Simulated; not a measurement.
The cost of calculations on Si2H2TeF

Si2H2TeF (SMILES F[Si]#[Te][SiH2+]) has 6 atoms, and is taken here with a charge of +1 and with spin multiplicity 1. A run at the r²SCAN-D4/def2-SVP level (86 basis functions) finished in 1.4 s, on 1 thread of an Intel Xeon 6975P-C (Granite Rapids). Every run below took under ten seconds.

Neighbour distances: Si–Te 2.42 to 2.63 Å, Si–F 1.63 Å, Si–H 1.45 to 1.46 Å. Single points, computed with an electronic-structure code. Each run used 1 thread of an Intel Xeon 6975P-C (Granite Rapids).

Method     Basis                    Energy (hartree)  HOMO–LUMO gap (eV)  Wall time  Notes
r²SCAN-D4  def2-SVP (86 functions)  −947.54885        2.12                1.4 s      no search from other starts; core potential
HF         STO-3G (52 functions)    −7217.40019       –                   0.44 s

No ratio is drawn from the two times, since the runs differ in settings.

The r²SCAN-D4/def2-SVP run was launched with:
    dft run input.yaml --threads 1 --pin off --max-ram 2610MiB --events-out events.jsonl --progress --plain --runs-dir runs

Each time is the wall time of a single run on a host shared with other jobs, which makes it rough. The times of the program are those of a development build of December 2026. Unless noted, its times include a search for a lower state from other starts. Results belong to these settings; their convergence is not shown here.
